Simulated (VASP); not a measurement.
# What PBE and r²SCAN cost for NaTlF2

The system is a crystal of composition NaTlF2. A run at the r²SCAN level (4 atoms, 9×9×9 k mesh) took 5.4 min in VASP, with 1 MPI rank on an Intel Xeon. Every run below took under ten minutes.

Starting cell: 4 atoms, space group R-3m, edges of 6.605 Å, angles of 31.6°, 17.59 Å³ per atom. Relaxation of the atoms, run with VASP 6.6.1. Settings: plane waves to 520 eV with PAW (F, Na_pv, Tl_d); a 6×6×6 k mesh; no spin polarisation. PBE took 1.8 min with 1 MPI rank on an Intel Xeon Platinum 8559C (Emerald Rapids). Result: gap 2.83 eV.

Another cell: 4 atoms, space group R-3m, edges of 3.396, 3.396 and 5.910 Å, angles of 106.7°, 106.7° and 60°, 13.92 Å³ per atom. Single point with forces, stress and fields on a grid, computed with VASP 6.6.1. Settings: plane waves to 660 eV with PAW (F, Na_pv, Tl_d); a 9×9×9 k mesh; no spin polarisation. r²SCAN took 5.4 min with 1 MPI rank on an Intel Xeon. Result: gap 1.66 eV, pressure 22.1 GPa, largest force 3.236 eV/Å.

The forces show that the atoms are well away from equilibrium. The time of r²SCAN includes a first step with PBE, which took 62 s.

Each step of the r²SCAN run was launched with `mpirun -np 1 vasp_std > vasp.out`.

Each time is the wall time of a single run on a host shared with other jobs, which makes it rough. Gaps are read on the k mesh, which can miss the band edges. Results belong to these settings; their convergence is not shown here.
